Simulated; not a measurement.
# What PBE and r²SCAN cost for SrAl3P2H7O14

The system is a periodic cell of composition SrAl3P2H7O14. A run at the r²SCAN level (27 atoms, 4×4×4 k mesh) took 96 s, on 1 thread of an Arm Neoverse V2.

Cell: 27 atoms, space group R3m, edges of 6.841 Å, angles of 63.3°, 8.99 Å³ per atom. Single points with forces, stress, populations and field gradients, computed with an electronic-structure code. Settings: a 4×4×4 k mesh; no spin polarisation. Each run used 1 thread of an Arm Neoverse V2.

| Method | Basis | Gap (eV) | Pressure (GPa) | Largest force (eV/Å) | Wall time | Notes |
| --- | --- | --- | --- | --- | --- | --- |
| PBE | PAW, 420 eV | 5.02 | 0.3 | 0.250 | 43 s |  |
| r²SCAN | PAW, 500 eV | 5.75 | −5.5 | 0.571 | 96 s | also fields on a grid |

No ratio is drawn from the two times, since the runs differ in settings.

The r²SCAN run was launched with `dft run input.yaml --threads 1 --pin off --max-ram 2560MiB --backend cpu --events-out ev --progress --plain --runs-dir out`.

Times are wall-clock times, each measured once on a host shared with other jobs, which makes it rough. The program was a development build of December 2026, and later builds may differ in speed. Gaps are read on the k mesh, which can miss the band edges. Results belong to these settings; their convergence is not shown here.
